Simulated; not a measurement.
# C18H24 at 3 levels of theory: results, times and hardware

C18H24 has 42 atoms, and is taken here with a charge of −1 and with spin multiplicity 2. A run at the PBE0-D4/def2-TZVP level (702 basis functions) took 21 s, on one NVIDIA H100 GPU and 2 threads of an AMD EPYC 7R13 (Zen 3). Every run below took under a minute.

Neighbour distances: C–C 1.53 to 1.57 Å, C–H 1.10 to 1.11 Å. Single points, run with an electronic-structure code. Settings: def2-TZVP (702 functions); unrestricted; no search from other starts; density fitting. Each run used one NVIDIA H100 GPU and 2 threads of an AMD EPYC 7R13 (Zen 3).
- PBE-D4 (started from an earlier run): 15 s; energy −699.71316 hartree
- BHLYP-D4 (started from an earlier run): 19 s; energy −700.20119 hartree
- PBE0-D4: 21 s; energy −699.81806 hartree

No ratio to PBE-D4 is drawn for BHLYP-D4 or PBE0-D4, because of different settings or a start from an earlier run. The highest filled level lies above zero in at least one run, where the extra charge is then held only by the finite basis.

The PBE0-D4 run was launched with `dft run in.yaml --threads 2 --pin off --events-out ev --progress --plain --max-ram 22528MiB --backend cuda --devices 0, --max-vram 18GiB`.

Each time is the wall time of a single run on a host shared with other jobs, which makes it rough. Other jobs may have used the GPU too. The program was a development build of December 2026, and later builds may differ in speed. Results belong to these settings; their convergence is not shown here.
